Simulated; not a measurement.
How long does CCSD(T) take for C2H4AlNO?

C2H4AlNO has 9 atoms, and is taken here as neutral and with spin multiplicity 1. A run at the CCSD(T)/def2-TZVPP level (222 basis functions) took 2.0 min, on 2 threads of an Arm Neoverse V1. Every run below took under five minutes.

Neighbour distances include: Al–O 1.80 Å, Al–C 1.86 to 2.15 Å, C–O 1.36 Å, C–N 1.35 Å. Single points, run with an electronic-structure code. Hardware for each run: 2 threads of an Arm Neoverse V1.

Method      Basis                       Energy (hartree)  Correlation energy (hartree)  HOMO–LUMO gap (eV)  Dipole (D)  Wall time  Notes
LDA         def2-TZVPP (222 functions)  −448.38140        –                             3.07                –           1.8 s
BLYP-D4     def2-TZVPP (222 functions)  −451.08310        –                             3.06                –           3.2 s
B97M-V      def2-TZVPP (222 functions)  −451.04115        –                             3.52                –           12 s
r²SCAN-D4   def2-TZVPP (222 functions)  −450.98894        –                             3.64                1.50        7.5 s      also forces
HSE06-D4    def2-TZVPP (222 functions)  −450.76239        –                             4.23                –           4.5 s
PBE0-D4     def2-TZVPP (222 functions)  −450.77910        –                             4.99                –           3.8 s
r²SCANh-D4  def2-TZVPP (222 functions)  −450.97473        –                             4.32                –           7.5 s
PBE-QIDH    def2-TZVPP (222 functions)  −450.65210        –                             –                   –           8.0 s      9 frozen orbitals
MP2         def2-QZVPP (418 functions)  −450.29803        −0.88693                      –                   –           27 s       9 frozen orbitals
RPA@PBE     def2-TZVPP (222 functions)  −450.65002        −1.31498                      –                   –           9.0 s      9 frozen orbitals
CCSD(T)     def2-TZVPP (222 functions)  −450.27887        −0.88468                      –                   –           2.0 min    9 frozen orbitals

On like hardware and at like settings, PBE-QIDH/def2-TZVPP took about 4.5 times as long as LDA/def2-TZVPP, RPA@PBE/def2-TZVPP about 5.0 times and CCSD(T)/def2-TZVPP about 67 times. No ratio to LDA/def2-TZVPP is drawn for r²SCAN-D4/def2-TZVPP or MP2/def2-QZVPP, since the runs differ in settings.

The CCSD(T)/def2-TZVPP run was launched with:
    dft run in.yaml --threads 2 --pin off --events-out ev --progress --plain --max-ram 4352MiB

Each time is the wall time of a single run on a shared host, where other jobs can slow it. The program was a development build of December 2026, and later builds may differ in speed. Unless noted, its times include a search for a lower state from other starts. Results belong to these settings; their convergence is not shown here.
